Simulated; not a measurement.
# AlBHS: results and run times by method

AlBHS has 4 atoms, and is taken here with a charge of +1 and with spin multiplicity 3, which need not be its ground state. A run at the CCSDT(Q)/cc-pVDZ level (55 basis functions) needed 44 s, on 1 thread of an Intel Xeon at 2.6 GHz. Every run below took under a minute.

Neighbour distances: Al–S 2.32 Å, B–S 1.76 Å, Al–B 2.09 Å, B–H 1.18 Å. Single points, run with an electronic-structure code. Settings: cc-pVDZ (55 functions); unrestricted. Each run used 1 thread of an Intel Xeon at 2.6 GHz.

| Method | Energy (hartree) | Correlation energy (hartree) | Wall time | Notes |
| --- | --- | --- | --- | --- |
| PBE | −665.40107 | – | 2.6 s |  |
| r²SCAN | −665.68021 | – | 6.5 s | also forces |
| HF | −664.43694 | – | 0.82 s |  |
| B3LYP | −665.78433 | – | 3.8 s |  |
| BHLYP | −665.73637 | – | 2.0 s |  |
| CAM-B3LYP | −665.73118 | – | 2.4 s |  |
| B2PLYP | −665.46213 | – | 2.4 s | 11 frozen orbitals |
| RPA@PBE | −664.82812 | −0.41551 | 3.7 s | 11 frozen orbitals |
| CCSD(T) | −664.70335 | −0.26645 | 8.5 s | 11 frozen orbitals; density fitting; also forces |
| CCSDT(Q) | −664.70561 | −0.26867 | 44 s | 11 frozen orbitals |

No ratio to PBE is drawn for the higher levels, because of different settings or searches for a lower state.

The CCSDT(Q) run was launched with `dft run in.yaml --threads 1 --pin off --events-out ev --progress --plain --max-ram 2393MiB`.

Times are wall-clock times, each measured once on a host shared with other jobs, which makes it rough. The program was a development build of December 2026, and later builds may differ in speed. Unless noted, its times include a search for a lower state from other starts. Results belong to these settings; their convergence is not shown here.
